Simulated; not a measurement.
# Li5Sn at 6 levels of theory: results, times and hardware

Li5Sn has 6 atoms, and is taken here with a charge of −1 and with spin multiplicity 1. A run at the CCSD(T)/def2-TZVPPD level (166 basis functions) needed 37 s, on 4 threads of an Arm Neoverse V1, building on an earlier run. Every run below took under a minute.

Neighbour distances: Li–Sn 2.57 to 2.72 Å, Li–Li 2.98 to 3.06 Å. No bond of normal length joins Li4Sn and Li, which come within 3.35 Å. Single points, computed with an electronic-structure code. Settings: no search from other starts; core potential; started from an earlier run. Hardware for each run: 4 threads of an Arm Neoverse V1.

| Method | Basis | Energy (hartree) | Correlation energy (hartree) | HOMO–LUMO gap (eV) | Wall time | Notes |
| --- | --- | --- | --- | --- | --- | --- |
| PBE-D4 | def2-TZVPD (141 functions) | −251.86609 | – | 0.60 | 1.6 s | also forces |
| r²SCAN-D4 | def2-TZVPD (141 functions) | −252.02657 | – | 0.77 | 3.2 s |  |
| CAM-B3LYP-D4 | def2-TZVPD (141 functions) | −251.87027 | – | 2.64 | 2.6 s |  |
| PBE0-D4 | def2-TZVPD (141 functions) | −251.88915 | – | 1.45 | 2.2 s |  |
| r²SCAN0-D4 | def2-TZVPD (141 functions) | −251.99445 | – | 1.53 | 3.4 s |  |
| CCSD(T) | def2-TZVPPD (166 functions) | −251.24694 | −0.61725 | – | 37 s | 4 frozen orbitals |

No ratio to PBE-D4/def2-TZVPD is drawn for the higher levels, since the runs differ in settings. The highest filled level lies above zero in at least one run, where the extra charge is then held only by the finite basis.

The CCSD(T)/def2-TZVPPD run was launched with `dft run in.yaml --threads 4 --pin off --events-out ev --progress --plain --max-ram 3916MiB`.

Times are wall-clock times, each measured once on a shared host, where other jobs can slow it. The times of the program are those of a development build of December 2026. Results belong to these settings; their convergence is not shown here.
